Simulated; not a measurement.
BeBH at 11 levels of theory: results, times and hardware

BeBH has 3 atoms, and is taken here as neutral and with spin multiplicity 3, which need not be its ground state. A run at the CCSDT(Q)/cc-pVTZ level (74 basis functions) finished in 2.5 min, on 1 thread of an AMD EPYC. Every run below took under five minutes.

Neighbour distances: Be–B 2.04 Å, Be–H 1.34 Å. Single points, computed with an electronic-structure code.

Method    Basis                       Energy (hartree)  Correlation energy (hartree)  Dipole (D)  Wall time  Hardware                    Notes
PBE       cc-pVTZ (74 functions)      −39.91688         –                             –           2.9 s      1 thread, AMD EPYC          unrestricted
r²SCAN    cc-pVTZ (74 functions)      −39.97211         –                             0.04        6.0 s      1 thread, AMD EPYC          unrestricted; also forces
HF        cc-pVTZ (74 functions)      −39.75371         –                             –           2.1 s      1 thread, AMD EPYC          unrestricted
B3LYP     cc-pVTZ (74 functions)      −40.01263         –                             –           2.2 s      1 thread, AMD EPYC          unrestricted
HSE06     cc-pVTZ (74 functions)      −39.92843         –                             –           3.7 s      1 thread, AMD EPYC          unrestricted
ωB97X-V   cc-pVTZ (74 functions)      −39.98657         –                             –           7.5 s      1 thread, AMD EPYC          unrestricted
B2PLYP    cc-pVTZ (74 functions)      −39.95210         –                             –           3.8 s      1 thread, AMD EPYC          2 frozen orbitals; unrestricted
RPA@PBE   cc-pVTZ (74 functions)      −39.97213         −0.23116                      –           6.5 s      1 thread, AMD EPYC          2 frozen orbitals; unrestricted
CCSD(T)   cc-pVTZ (74 functions)      −39.87256         −0.11885                      –           29 s       1 thread, AMD EPYC          2 frozen orbitals; unrestricted; also forces
CCSD(T)   def2-QZVPP (123 functions)  −39.87763         −0.12201                      –           2.9 s      4 threads, Arm Neoverse V2  2 frozen orbitals; unrestricted
CCSDT(Q)  cc-pVTZ (74 functions)      −39.87374         −0.12003                      –           2.5 min    1 thread, AMD EPYC          2 frozen orbitals; unrestricted
full CI   cc-pVDZ (33 functions)      −39.85352         –                             –           38 s       1 thread, AMD EPYC 9B14     2 frozen orbitals; restricted open-shell

No ratio to PBE/cc-pVTZ is drawn for the higher levels, because of different hardware or settings or searches for a lower state. CCSDT(Q)/cc-pVTZ lies 1.18 millihartree below CCSD(T)/cc-pVTZ. A busy host probably lengthened the run of HF/cc-pVTZ.

The CCSDT(Q)/cc-pVTZ run was launched with:
    dft run in.yaml --threads 1 --pin off --events-out ev --progress --plain --max-ram 2393MiB

Times are wall-clock times, each measured once on a host shared with other jobs, which makes it rough. The program was a development build of December 2026, and later builds may differ in speed. Unless noted, its times include a search for a lower state from other starts. Results belong to these settings; their convergence is not shown here.
